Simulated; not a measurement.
# The cost of calculations on B47GeN48

The system is a supercell of composition B47GeN48 with a charge of −1 per cell. A run at the HSE06 level (96 atoms, 1×1×1 shifted k mesh) finished in 11 s, on one NVIDIA GB200 GPU and 8 threads of an Arm Neoverse V2.

Cell: 96 atoms, edges of 7.623, 8.802 and 8.407 Å, angles of 90°, 5.88 Å³ per atom. Single point with forces, populations and analysis of states, computed with an electronic-structure code. Settings: plane waves to 420 eV with PAW; a 1×1×1 shifted k mesh; no spin polarisation; symmetry off. HSE06 took 11 s on one NVIDIA GB200 GPU and 8 threads of an Arm Neoverse V2. Result: gap 3.68 eV, largest force 0.568 eV/Å.

The forces show that the atoms are well away from equilibrium.

Starting cell: 96 atoms, edges of 7.623, 8.802 and 8.407 Å, angles of 90°, 5.88 Å³ per atom. Its atoms' positions may differ from those above. Relaxation of the atoms, run with an electronic-structure code. Further output: populations. Settings: plane waves to 420 eV with PAW; a 1×1×1 shifted k mesh; no spin polarisation; symmetry off. PBEsol took 16 s on one NVIDIA GB200 GPU and 8 threads of an Arm Neoverse V2. Result: gap 2.47 eV.

The HSE06 run was launched with `dft run in.yaml --threads 8 --pin off --max-ram 118750MiB --runs-dir r --events-out ev --progress --plain --backend cuda --devices 0, --max-vram 170GiB`.

Each time is the wall time of a single run on a shared host, where other jobs can slow it. Other jobs may have used the GPU too. The times of the program are those of a development build of December 2026. Gaps lie between the cell's highest filled and lowest empty level on the k mesh. The 1×1×1 mesh is coarse, and a denser one would cost more. Results belong to these settings; their convergence is not shown here.
